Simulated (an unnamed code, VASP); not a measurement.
# The cost of calculations on In3Ga5P8

The system is a periodic cell of composition In3Ga5P8. A run at the HSE06 level (64 atoms, 1×1×1 shifted k mesh) needed 19 min in VASP, with 4 MPI ranks on an Intel Xeon 6975P-C (Granite Rapids).

Cell: 64 atoms, space group P1, edges of 11.204 Å, angles of 90°, 21.98 Å³ per atom. Single points with forces and stress, run with VASP 6.6.1. Settings: a 1×1×1 shifted k mesh; no spin polarisation; symmetry off.

| Method | Basis | Gap (eV) | Pressure (GPa) | Largest force (eV/Å) | Wall time | Hardware | Notes |
| --- | --- | --- | --- | --- | --- | --- | --- |
| PBEsol | PAW (Ga_d, In_d, P), 500 eV | 1.67 | 0.0 | 0.016 | 43 min | 1 MPI rank, Intel Xeon Platinum 8259CL (Cascade Lake) |  |
| HSE06 | PAW (Ga_d, In_d, P), 400 eV | 2.60 | 0.7 | 0.062 | 19 min | 4 MPI ranks, Intel Xeon 6975P-C (Granite Rapids) | PRECFOCK = Fast |

No cost ratio is given, since the runs differ in hardware and settings. The time of HSE06 includes a first step with PBE, which took 2.8 min.

The cell is the same as above. Single point with forces, populations and analysis of states, computed with the unnamed code. Settings: plane waves to 420 eV with PAW; a 1×1×1 shifted k mesh; no spin polarisation; symmetry off. HSE06 result: gap 2.60 eV, largest force 0.068 eV/Å.

Each step of the HSE06 (VASP) run was launched with `mpirun -np 4 vasp_std > vasp.out`.

Each time is the wall time of a single run on a shared host, where other jobs can slow it. The unnamed code was a development build of December 2026. Gaps are read on the k mesh, which can miss the band edges. The results hold for the settings shown, and need not be converged.
